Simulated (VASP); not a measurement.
# ReSb: results and run times by method

The system is a crystal of composition ReSb. A run at the r²SCAN level (2 atoms, 8×8×8 k mesh) took 2.5 min in VASP, with 1 MPI rank on an Intel Xeon Platinum 8481C (Sapphire Rapids). Every run below took under five minutes.

Starting cell: 2 atoms, space group F-43m, edges of 4.394 Å, angles of 60°, 30.00 Å³ per atom. Relaxation of cell and atoms, run with VASP 6.6.1. Settings: plane waves to 600 eV with PAW (Re, Sb); a 12×12×12 k mesh; no spin polarisation. PBE took 2.5 min with 1 MPI rank on an Intel Xeon Platinum 8488C (Sapphire Rapids). Result: relaxed volume 27.34 Å³/atom, no gap.

Another cell: 2 atoms, space group F-43m, edges of 4.161 Å, angles of 60°, 25.47 Å³ per atom. Single point with fields on a grid, run with VASP 6.6.1. Settings: plane waves to 660 eV with PAW (Re, Sb); an 8×8×8 k mesh; no spin polarisation. r²SCAN took 2.5 min with 1 MPI rank on an Intel Xeon Platinum 8481C (Sapphire Rapids). Result: gap 0.02 eV, pressure 6.1 GPa.

The time of r²SCAN includes a first step with PBE, which took 39 s.

Each step of the r²SCAN run was launched with `mpirun -np 1 vasp_std > vasp.out`.

Times are wall-clock times, each measured once on a host shared with other jobs, which makes it rough. Gaps are read on the k mesh, which can miss the band edges. Results belong to these settings; their convergence is not shown here.
